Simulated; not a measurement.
# AgI: results and run times by method

The system is a crystal of composition AgI. A run at the r²SCAN level (4 atoms, 4×4×4 k mesh) finished in 18 s, on 1 thread of an Intel Xeon Platinum 8488C (Sapphire Rapids).

Cell: 4 atoms, space group P2_1/m, edges of 4.350, 4.396 and 6.097 Å, angles of 90°, 91.6° and 90°, 29.14 Å³ per atom. Single points with forces and stress, computed with an electronic-structure code. Settings: no spin polarisation.

| Method | Basis | k mesh | Gap (eV) | Pressure (GPa) | Largest force (eV/Å) | Wall time | Hardware |
| --- | --- | --- | --- | --- | --- | --- | --- |
| PBE | PAW, 420 eV | 6×6×5 | 0.84 | 0.2 | 0.088 | 3.4 s | 2 threads, Intel Xeon 6975P-C (Granite Rapids) |
| r²SCAN | PAW, 500 eV | 4×4×4 | 1.34 | −0.3 | 0.088 | 18 s | 1 thread, Intel Xeon Platinum 8488C (Sapphire Rapids) |

No ratio is drawn from the two times, since the runs differ in hardware and settings.

The starting cell is the same as above. Relaxation of cell and atoms, run with an electronic-structure code. Settings: plane waves to 500 eV with PAW; a 6×6×6 k mesh; no spin polarisation. r²SCAN took 4.9 min on 1 thread of an Intel Xeon Platinum 8488C (Sapphire Rapids). Result: relaxed volume 28.74 Å³/atom, gap 1.19 eV.

The r²SCAN (single point) run was launched with `dft run input.yaml --threads 1 --pin off --max-ram 2560MiB --backend cpu --events-out ev --progress --plain --runs-dir out`.

Each time is the wall time of a single run on a shared host, where other jobs can slow it. The program was a development build of December 2026, and later builds may differ in speed. Gaps are read on the k mesh, which can miss the band edges. The results hold for the settings shown, and need not be converged.
